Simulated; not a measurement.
# C5H12N2 at 3 levels of theory: results, times and hardware

C5H12N2 (SMILES CCC(N)C=NC) has 19 atoms, and is taken here as neutral and with spin multiplicity 1. A run at the CCSD(T)/def2-SVP level (158 basis functions) took 56 s, on 4 threads of an Arm Neoverse V1. Every run below took under a minute.

Neighbour distances: C–N 1.27 to 1.46 Å, C–C 1.52 to 1.55 Å, N–H 1.02 Å, C–H 1.10 to 1.11 Å. Single points, computed with an electronic-structure code. Each run used 4 threads of an Arm Neoverse V1.

| Method | Basis | Energy (hartree) | Correlation energy (hartree) | Wall time | Notes |
| --- | --- | --- | --- | --- | --- |
| MP2 | def2-TZVPP (385 functions) | −306.59403 | −1.27823 | 12 s | 7 frozen orbitals |
| CCSD(T) | def2-SVP (158 functions) | −306.13304 | −1.15758 | 56 s | 7 frozen orbitals |

No cost ratio is given, since the runs differ in settings.

Another geometry was used too. Neighbour distances: C–N 1.25 to 1.45 Å, C–C 1.50 to 1.54 Å, N–H 1.01 Å, C–H 1.09 to 1.10 Å. Single point, computed with an electronic-structure code. Settings: def2-SVP (158 functions); no search from other starts. r²SCAN-D4 took 2.1 s on 4 threads of an Arm Neoverse V1. Result: energy −306.82186 hartree.

The CCSD(T)/def2-SVP run was launched with `dft run input.yaml --threads 4 --pin off --max-ram 7830MiB --events-out events.jsonl --progress --plain --runs-dir runs`.

Times are wall-clock times, each measured once on a host shared with other jobs, which makes it rough. The times of the program are those of a development build of December 2026. Unless noted, its times include a search for a lower state from other starts. The results hold for the settings shown, and need not be converged.
